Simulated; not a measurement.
# What LDA and CCSD(T) cost for C3H10OSi

C3H10OSi (SMILES CCOC[SiH3]) has 15 atoms, and is taken here as neutral and with spin multiplicity 1. A run at the CCSD(T)/def2-TZVPP level (306 basis functions) took 13 min, on 4 threads of an Arm Neoverse V2.

Neighbour distances include: Si–C 1.89 Å, C–O 1.41 Å, C–C 1.51 Å, Si–H 1.49 Å. Single points, run with an electronic-structure code. Each one ran with 4 threads of an Arm Neoverse V2.

| Method | Basis | Energy (hartree) | Correlation energy (hartree) | HOMO–LUMO gap (eV) | Dipole (D) | Wall time | Notes |
| --- | --- | --- | --- | --- | --- | --- | --- |
| LDA | def2-TZVPP (306 functions) | −482.25583 | – | 5.80 | – | 1.4 s |  |
| revPBE-D4 | def2-TZVPP (306 functions) | −485.02008 | – | 5.93 | – | 2.2 s |  |
| B97M-V | def2-TZVPP (306 functions) | −485.01779 | – | 6.53 | – | 11 s |  |
| r²SCAN-D4 | def2-TZVPP (306 functions) | −484.97287 | – | 6.72 | 1.65 | 5.0 s | also forces |
| HSE06-D4 | def2-TZVPP (306 functions) | −484.74879 | – | 7.49 | – | 3.4 s |  |
| PBE0-D4 | def2-TZVPP (306 functions) | −484.76740 | – | 8.26 | – | 3.3 s |  |
| r²SCAN0-D4 | def2-TZVPP (306 functions) | −484.94992 | – | 8.83 | – | 5.5 s |  |
| B2PLYP | def2-TZVPP (306 functions) | −484.82410 | – | – | – | 6.0 s | 9 frozen orbitals |
| MP2 | def2-QZVPP (598 functions) | −484.25808 | −0.95429 | – | – | 33 s | 9 frozen orbitals |
| RPA@PBE | def2-TZVPP (306 functions) | −484.74855 | −1.52349 | – | – | 7.0 s | 9 frozen orbitals |
| CCSD(T) | def2-TZVPP (306 functions) | −484.27283 | −0.98748 | – | – | 13 min | 9 frozen orbitals |

With matching settings and hardware, B2PLYP/def2-TZVPP took about 4.3 times as long as LDA/def2-TZVPP, RPA@PBE/def2-TZVPP about 5.0 times and CCSD(T)/def2-TZVPP about 560 times. No ratio to LDA/def2-TZVPP is drawn for r²SCAN-D4/def2-TZVPP or MP2/def2-QZVPP, since the runs differ in settings.

The CCSD(T)/def2-TZVPP run was launched with `dft run in.yaml --threads 4 --pin off --events-out ev --progress --plain --max-ram 10444MiB`.

Each time is the wall time of a single run on a host shared with other jobs, which makes it rough. The times of the program are those of a development build of December 2026. Unless noted, its times include a search for a lower state from other starts. The results hold for the settings shown, and need not be converged.
